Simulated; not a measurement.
# What PBEsol and r²SCAN cost for WZnO4

The system is a crystal of composition WZnO4. A relaxation of cell and atoms at the r²SCAN+rVV10 level (6 atoms, 8×8×8 k mesh) finished in 63 s, on 2 threads of an Arm Neoverse V1.

Starting cell: 6 atoms, space group R-3m, edges of 5.976 Å, angles of 34.3°, 10.09 Å³ per atom. Relaxation of cell and atoms, computed with an electronic-structure code. Settings: plane waves to 500 eV with PAW; an 8×8×8 k mesh; no spin polarisation. r²SCAN+rVV10 took 63 s on 2 threads of an Arm Neoverse V1. Result: relaxed volume 10.03 Å³/atom, gap 2.31 eV.

Starting cell: 6 atoms, space group R-3m, edges of 6.160 Å, angles of 34.3°, 11.02 Å³ per atom. Relaxation of cell and atoms, computed with an electronic-structure code. Further output: fields on a grid. Settings: plane waves to 420 eV with PAW; an 8×8×8 k mesh; no spin polarisation. PBEsol took 44 s on 2 threads of an Arm Neoverse V1. Result: relaxed volume 10.09 Å³/atom, gap 1.89 eV.

The r²SCAN+rVV10 run was launched with `dft run input.yaml --threads 2 --pin off --max-ram 2211MiB --backend cpu --events-out ev --progress --plain --runs-dir out`.

Each time is the wall time of a single run on a host shared with other jobs, which makes it rough. The times of the program are those of a development build of December 2026. Gaps are read on the k mesh, which can miss the band edges. Results belong to these settings; their convergence is not shown here.
